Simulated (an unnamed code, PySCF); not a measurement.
# The cost of calculations on C4H7GaO2

C4H7GaO2 (SMILES CC1=C[O][GaH2-][O+]=C1) has 14 atoms, and is taken here as neutral and with spin multiplicity 1. A run at the CCSD(T)/def2-SVP level (151 basis functions) took 45 s in the unnamed code, on 4 threads of an Arm Neoverse V2.

Neighbour distances include: Ga–O 1.96 Å, C–O 1.27 Å, C–C 1.41 to 1.51 Å, Ga–H 1.56 Å. Single points, computed with the unnamed code. Each one ran with 4 threads of an Arm Neoverse V2.
- MP2 (def2-TZVPP, 332 functions; 15 frozen orbitals): 9.9 s; energy −2230.01585 hartree, correlation energy −1.34057 hartree
- CCSD(T) (def2-SVP, 151 functions; 15 frozen orbitals): 45 s; energy −2229.26472 hartree, correlation energy −1.18819 hartree

No ratio is drawn from the two times, since the runs differ in settings.

Another geometry was used too. Neighbour distances include: Ga–O 1.96 Å, C–O 1.26 Å, C–C 1.40 to 1.51 Å, Ga–H 1.56 Å. TDDFT calculation with polarisability, computed with PySCF 2.14.0 (with in-house routines). Settings: def2-SVPD (220 functions); density fitting; continuum solvent, chloroform; CAM-B3LYP (6 singlets). Result: lowest singlet excitation 4.19 eV, HOMO–LUMO gap 7.18 eV.

Another geometry was used too. Neighbour distances include: Ga–O 1.93 to 1.94 Å, C–O 1.27 Å, C–C 1.39 to 1.50 Å, Ga–H 1.54 Å. Single point, computed with the unnamed code. Settings: def2-SVP (151 functions); no search from other starts. r²SCAN-D4 took 2.3 s on 4 threads of an Arm Neoverse V2. Result: energy −2231.32661 hartree.

The CCSD(T)/def2-SVP run was launched with `dft run input.yaml --threads 4 --pin off --max-ram 7830MiB --events-out events.jsonl --progress --plain --runs-dir runs`.

Each time is the wall time of a single run on a host shared with other jobs, which makes it rough. The unnamed code was a development build of December 2026, and later builds may differ in speed. Unless noted, its times include a search for a lower state from other starts. Results belong to these settings; their convergence is not shown here.
